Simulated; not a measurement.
# C3H8N2Si2 at 2 levels of theory: results, times and hardware

C3H8N2Si2 (SMILES N#CC1C[SiH2]N[SiH2]1) has 15 atoms, and is taken here as neutral and with spin multiplicity 1. A run at the r²SCAN-D4/def2-SVP level (146 basis functions) needed 2.2 s, on 4 threads of an Arm Neoverse V1.

Neighbour distances include: Si–N 1.73 to 1.74 Å, Si–C 1.90 to 1.92 Å, C–N 1.15 Å, C–C 1.43 to 1.54 Å. Single points, computed with an electronic-structure code. Each run used 4 threads of an Arm Neoverse V1.

| Method | Basis | Energy (hartree) | Wall time | Notes |
| --- | --- | --- | --- | --- |
| r²SCAN-D4 | def2-SVP (146 functions) | −807.11946 | 2.2 s | no search from other starts |
| HF | STO-3G (51 functions) | −795.62594 | 0.20 s |  |

No cost ratio is given, since the runs differ in settings.

The r²SCAN-D4/def2-SVP run was launched with `dft run input.yaml --threads 4 --pin off --max-ram 7830MiB --events-out events.jsonl --progress --plain --runs-dir runs`.

Times are wall-clock times, each measured once on a host shared with other jobs, which makes it rough. The program was a development build of December 2026, and later builds may differ in speed. Unless noted, its times include a search for a lower state from other starts. The results hold for the settings shown, and need not be converged.
